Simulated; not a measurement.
How long does HSE06 take for Zn16O15F?

The system is a supercell of composition Zn16O15F. A run at the HSE06 level (32 atoms, 1×1×1 shifted k mesh) needed 49 s, on 8 threads of an Intel Xeon 6975P-C (Granite Rapids), building on an earlier run. Every run below took under a minute.

Cell: 32 atoms, edges of 6.560, 6.560 and 10.588 Å, angles of 90°, 90° and 120°, 12.33 Å³ per atom. Single points with forces, run with an electronic-structure code. Settings: a 1×1×1 shifted k mesh; spin-polarised; total moment held. Each run used 8 threads of an Intel Xeon 6975P-C (Granite Rapids).

Method  Basis                         Gap (eV)  Largest force (eV/Å)  Net moment (μB)  Wall time  Notes
PBE     PAW (an earlier set), 550 eV  0.11      0.029                 1.00             6.5 s
r²SCAN  PAW (an earlier set), 500 eV  0.13      0.086                 1.00             8.3 s
HSE06   PAW (an earlier set), 420 eV  0.60      0.100                 1.00             49 s       started from an earlier run; also populations, field gradients and analysis of states

No ratio to PBE is drawn for r²SCAN or HSE06, since the runs differ in settings. At one k point in this cell, the results of HSE06 may be off.

The HSE06 run was launched with:
    dft run input.yaml --threads 8 --pin off --max-ram 19783MiB --backend cpu --events-out ev --progress --plain --runs-dir out

Times are wall-clock times, each measured once on a shared host, where other jobs can slow it. The program was a development build of December 2026, and later builds may differ in speed. With spin, its times can include a search for a lower state. Gaps lie between the cell's highest filled and lowest empty level on the k mesh. The 1×1×1 mesh is coarse, and a denser one would cost more. The results hold for the settings shown, and need not be converged.
